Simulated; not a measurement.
# BAsNH5 at 2 levels of theory: results, times and hardware

BAsNH5 (SMILES B[AsH]N) has 8 atoms, and is taken here as neutral and with spin multiplicity 3, which need not be its ground state. A run at the B3LYP5/cc-pVTZ level (173 basis functions) took 30 s, on 2 threads of an Arm Neoverse V2. Every run below took under a minute.

Neighbour distances include: As–N 1.85 Å, B–As 1.97 Å, As–H 1.52 Å, N–H 1.01 Å. Single point, run with an electronic-structure code. Settings: x2c-TZVPPall (180 functions); unrestricted. B97M-V took 38 s on 2 threads of an Arm Neoverse V2. Result: energy −2342.79631 hartree.

Another geometry was used too. Neighbour distances include: As–N 1.83 Å, B–As 1.76 Å, As–H 1.27 Å, N–H 0.95 to 1.06 Å. The geometry need not be a minimum. Single point with forces, run with an electronic-structure code. Settings: cc-pVTZ (173 functions); unrestricted. B3LYP5 took 30 s on 2 threads of an Arm Neoverse V2. Result: energy −2318.18836 hartree, dipole 4.01 D.

The B3LYP5/cc-pVTZ run was launched with `dft run in.yaml --threads 2 --pin off --events-out ev --progress --plain --max-ram 4352MiB`.

Times are wall-clock times, each measured once on a shared host, where other jobs can slow it. The program was a development build of December 2026, and later builds may differ in speed. Unless noted, its times include a search for a lower state from other starts. The results hold for the settings shown, and need not be converged.
